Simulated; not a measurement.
# The cost of calculations on C2H3FGeLi2

C2H3FGeLi2 has 9 atoms, and is taken here as neutral and with spin multiplicity 1. A run at the CCSD(T)/def2-SVP level (107 basis functions) took 17 s, on 2 threads of an Intel Xeon at 2.7 GHz. Every run below took under a minute.

Neighbour distances include: Ge–C 2.02 to 2.05 Å, Li–Ge 2.48 to 2.84 Å, C–C 1.50 Å, Li–F 1.77 to 1.78 Å. Single points, run with an electronic-structure code. Hardware for each run: 2 threads of an Intel Xeon at 2.7 GHz.

| Method | Basis | Energy (hartree) | Correlation energy (hartree) | HOMO–LUMO gap (eV) | Dipole (D) | Wall time | Notes |
| --- | --- | --- | --- | --- | --- | --- | --- |
| PBE0 | def2-TZVPD (229 functions) | −2269.54387 | – | 3.99 | 3.90 | 11 s | also forces |
| MP2 | def2-TZVPP (221 functions) | −2268.22120 | −0.93506 | – | – | 10 s | 12 frozen orbitals |
| CCSD(T) | def2-SVP (107 functions) | −2267.56176 | −0.75734 | – | – | 17 s | 12 frozen orbitals |

No ratio to PBE0/def2-TZVPD is drawn for MP2/def2-TZVPP or CCSD(T)/def2-SVP, since the runs differ in settings.

The CCSD(T)/def2-SVP run was launched with `dft run input.yaml --threads 2 --pin off --max-ram 4350MiB --events-out events.jsonl --progress --plain --runs-dir runs`.

Times are wall-clock times, each measured once on a shared host, where other jobs can slow it. The program was a development build of December 2026, and later builds may differ in speed. Unless noted, its times include a search for a lower state from other starts. Results belong to these settings; their convergence is not shown here.
